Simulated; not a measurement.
# The cost of calculations on PNH3S

PNH3S (SMILES NP[S-]) has 6 atoms, and is taken here with a charge of −1 and with spin multiplicity 3, which need not be its ground state. A run at the PBE0/def2-TZVPD level (153 basis functions) finished in 27 s, on 1 thread of an Arm Neoverse V1. Every run below took under a minute.

Neighbour distances: P–S 2.08 Å, P–N 1.79 Å, P–H 1.45 Å, N–H 1.02 Å. Single point, run with an electronic-structure code. Settings: def2-TZVPD (153 functions); unrestricted. PBE0 took 27 s on 1 thread of an Arm Neoverse V1. Result: energy −795.77081 hartree.

Another geometry was used too. Neighbour distances: P–S 1.99 Å, P–N 1.75 Å, P–H 1.43 Å, N–H 1.02 Å. Single point, run with an electronic-structure code. Settings: def2-SVPD (95 functions); unrestricted; no search from other starts. r²SCAN-D4 took 6.3 s on 1 thread of an Arm Neoverse V1. Result: energy −795.69548 hartree.

The PBE0/def2-TZVPD run was launched with `dft run input.yaml --threads 1 --pin off --max-ram 2610MiB --events-out events.jsonl --progress --plain --runs-dir runs`.

Each time is the wall time of a single run on a host shared with other jobs, which makes it rough. The program was a development build of December 2026, and later builds may differ in speed. Unless noted, its times include a search for a lower state from other starts. The results hold for the settings shown, and need not be converged.
